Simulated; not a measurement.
# Timings for YO2: PBE, B2PLYP and more

YO2 has 3 atoms, and is taken here with a charge of +1 and with spin multiplicity 1. A run at the B2PLYP/def2-TZVPP level needed 3.0 s, on 4 threads of an Intel Xeon at 2.7 GHz. Every run below took under ten seconds.

Neighbour distances: Y–O 1.89 Å. Single points, computed with an electronic-structure code. Settings: def2-TZVPP; core potential. Each run used 4 threads of an Intel Xeon at 2.7 GHz.

| Method | Energy (hartree) | Wall time | Notes |
| --- | --- | --- | --- |
| PBE-D4 | −188.33205 | 1.3 s |  |
| r²SCAN-D4 | −188.40588 | 2.1 s |  |
| B3LYP-D4 | −188.46246 | 1.4 s |  |
| PBE0-D4 | −188.27007 | 1.4 s |  |
| ωB97M-V | −188.31024 | 7.2 s |  |
| B2PLYP | −188.31309 | 3.0 s | 2 frozen orbitals |

With matching settings and hardware, r²SCAN-D4 took about 1.6 times as long as PBE-D4, ωB97M-V about 5.4 times and B2PLYP about 2.2 times.

The B2PLYP run was launched with `dft run input.yaml --threads 4 --pin off --max-ram 10240MiB --backend cpu --events-out ev --progress --plain --runs-dir out`.

Each time is the wall time of a single run on a host shared with other jobs, which makes it rough. The times of the program are those of a development build of December 2026. Unless noted, its times include a search for a lower state from other starts. The results hold for the settings shown, and need not be converged.
